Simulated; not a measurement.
# The cost of calculations on AlBSi2H8

AlBSi2H8 (SMILES [AlH2][B]([SiH3])[SiH3]) has 12 atoms, and is taken here as neutral and with spin multiplicity 1. A run at the CCSD(T)/def2-TZVPP level (269 basis functions) finished in 94 s, on 4 threads of an Arm Neoverse V1. Every run below took under five minutes.

Neighbour distances: B–Si 2.00 Å, Al–B 2.09 Å, Si–H 1.49 to 1.50 Å, Al–H 1.59 Å. Single points, run with an electronic-structure code. Each one ran with 4 threads of an Arm Neoverse V1.

| Method | Basis | Energy (hartree) | Correlation energy (hartree) | HOMO–LUMO gap (eV) | Dipole (D) | Wall time | Notes |
| --- | --- | --- | --- | --- | --- | --- | --- |
| PBE-D4 | def2-TZVPP (269 functions) | −850.53856 | – | 2.25 | 0.05 | 2.8 s | also forces |
| r²SCAN-D4 | def2-TZVPP (269 functions) | −850.92724 | – | 2.68 | 0.03 | 5.5 s | also forces |
| B3LYP-D4 | def2-TZVPP (269 functions) | −851.12681 | – | 3.96 | 0.03 | 5.5 s | also forces |
| PBE0-D4 | def2-TZVPP (269 functions) | −850.63367 | – | 4.25 | – | 3.4 s |  |
| ωB97X-V | def2-TZVPP (269 functions) | −850.89545 | – | 8.70 | – | 9.5 s |  |
| B2PLYP | def2-TZVPP (269 functions) | −850.63091 | – | – | – | 6.0 s | 16 frozen orbitals |
| MP2 | def2-QZVPP (507 functions) | −849.58103 | −0.46179 | – | – | 25 s | 16 frozen orbitals |
| CCSD(T) | def2-TZVPP (269 functions) | −849.61937 | −0.52619 | – | – | 94 s | 16 frozen orbitals |

With matching settings and hardware, r²SCAN-D4/def2-TZVPP took about 2.0 times as long as PBE-D4/def2-TZVPP, and B3LYP-D4/def2-TZVPP about 2.0 times. No ratio to PBE-D4/def2-TZVPP is drawn for the other higher levels, since the runs differ in settings.

The CCSD(T)/def2-TZVPP run was launched with `dft run in.yaml --threads 4 --pin off --events-out ev --progress --plain --max-ram 10444MiB`.

Times are wall-clock times, each measured once on a host shared with other jobs, which makes it rough. The times of the program are those of a development build of December 2026. Unless noted, its times include a search for a lower state from other starts. Results belong to these settings; their convergence is not shown here.
